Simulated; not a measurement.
# CH9BN2Si at 2 levels of theory: results, times and hardware

CH9BN2Si has 14 atoms, and is taken here with a charge of −1 and with spin multiplicity 2. A run at the ωB97M-V/def2-SVPD level (176 basis functions) finished in 32 s, on 4 threads of an Arm Neoverse V1. Every run below took under a minute.

Neighbour distances include: Si–N 1.73 Å, B–Si 2.01 Å, C–N 1.45 Å, B–N 1.38 Å. Single points, computed with an electronic-structure code. Each one ran with 4 threads of an Arm Neoverse V1.
- BHLYP-D3(BJ) (def2-TZVPP, 292 functions; restricted open-shell): 43 s; energy −467.36077 hartree
- ωB97M-V (def2-SVPD, 176 functions; unrestricted; density fitting; also forces): 32 s; energy −467.04400 hartree

No ratio is drawn from the two times, since the runs differ in settings.

The ωB97M-V/def2-SVPD run was launched with `dft run in.yaml --threads 4 --pin off --events-out ev --progress --plain --max-ram 10444MiB`.

Each time is the wall time of a single run on a shared host, where other jobs can slow it. The program was a development build of December 2026, and later builds may differ in speed. Unless noted, its times include a search for a lower state from other starts. Results belong to these settings; their convergence is not shown here.
